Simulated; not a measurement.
# Timings for C3H11NO3Ti: BLYP, CCSD(T) and more

C3H11NO3Ti has 19 atoms, and is taken here as neutral and with spin multiplicity 1. A run at the CCSD(T)/def2-TZVPP level (435 basis functions) took 37 s, on one NVIDIA H100 GPU and 4 threads of an AMD EPYC 7R13 (Zen 3). Every run below took under a minute.

Neighbour distances include: Ti–O 1.81 to 1.82 Å, Ti–N 1.88 Å, Ti–C 2.83 Å, C–N 1.44 to 1.45 Å. Single points, computed with an electronic-structure code. Each run used one NVIDIA H100 GPU and 4 threads of an AMD EPYC 7R13 (Zen 3).

| Method | Basis | Energy (hartree) | Correlation energy (hartree) | HOMO–LUMO gap (eV) | Dipole (D) | Wall time | Notes |
| --- | --- | --- | --- | --- | --- | --- | --- |
| BLYP-D4 | def2-TZVPP (435 functions) | −1251.16003 | – | 3.21 | – | 3.7 s |  |
| revPBE-D4 | def2-TZVPP (435 functions) | −1251.03362 | – | 3.25 | – | 4.1 s |  |
| B97M-V | def2-TZVPP (435 functions) | −1250.91777 | – | 3.62 | – | 4.5 s |  |
| r²SCAN-D4 | def2-TZVPP (435 functions) | −1250.97679 | – | 3.55 | 1.41 | 3.7 s | also forces |
| BHLYP-D4 | def2-TZVPP (435 functions) | −1250.94677 | – | 7.88 | – | 2.9 s |  |
| HSE06-D4 | def2-TZVPP (435 functions) | −1250.52827 | – | 4.73 | – | 3.7 s |  |
| PBE0-D4 | def2-TZVPP (435 functions) | −1250.55784 | – | 5.51 | – | 4.9 s |  |
| PBE-QIDH | def2-TZVPP (435 functions) | −1250.37688 | – | – | – | 3.3 s | 12 frozen orbitals |
| MP2 | def2-QZVPP (822 functions) | −1249.88231 | −2.05637 | – | – | 6.0 s | 12 frozen orbitals |
| RPA@PBE | def2-TZVPP (435 functions) | −1250.65509 | −3.01247 | – | – | 13 s | 12 frozen orbitals |
| CCSD(T) | def2-TZVPP (435 functions) | −1249.82923 | −2.03707 | – | – | 37 s | 12 frozen orbitals |

No ratio to BLYP-D4/def2-TZVPP is drawn for the higher levels, because of different settings or a GPU on a shared host.

The CCSD(T)/def2-TZVPP run was launched with `dft run in.yaml --threads 4 --pin off --events-out ev --progress --plain --max-ram 66560MiB --backend cuda --devices 0, --max-vram 37GiB`.

Times are wall-clock times, each measured once on a host shared with other jobs, which makes it rough. Other jobs may have used the GPU too. The times of the program are those of a development build of December 2026. Unless noted, its times include a search for a lower state from other starts. Results belong to these settings; their convergence is not shown here.
